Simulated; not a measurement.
# C2HGeN: results and run times by method

C2HGeN (SMILES [C+]1=[Ge-]2=[N][CH]12) has 5 atoms, and is taken here as neutral and with spin multiplicity 1. A run at the r²SCAN-D4/def2-SVP level (79 basis functions) took 2.2 s, on 1 thread of an Arm Neoverse V1. Every run below took under ten seconds.

Neighbour distances include: Ge–N 1.84 Å, Ge–C 1.97 to 2.36 Å, C–N 1.35 Å, C–C 1.35 Å. Single points, computed with an electronic-structure code. Hardware for each run: 1 thread of an Arm Neoverse V1.
- r²SCAN-D4 (def2-SVP, 79 functions; no search from other starts): 2.2 s; energy −2207.95587 hartree
- HF (STO-3G, 34 functions): 0.24 s; energy −2180.66335 hartree

No cost ratio is given, since the runs differ in settings.

The r²SCAN-D4/def2-SVP run was launched with `dft run input.yaml --threads 1 --pin off --max-ram 2610MiB --events-out events.jsonl --progress --plain --runs-dir runs`.

Times are wall-clock times, each measured once on a host shared with other jobs, which makes it rough. The program was a development build of December 2026, and later builds may differ in speed. Unless noted, its times include a search for a lower state from other starts. The results hold for the settings shown, and need not be converged.
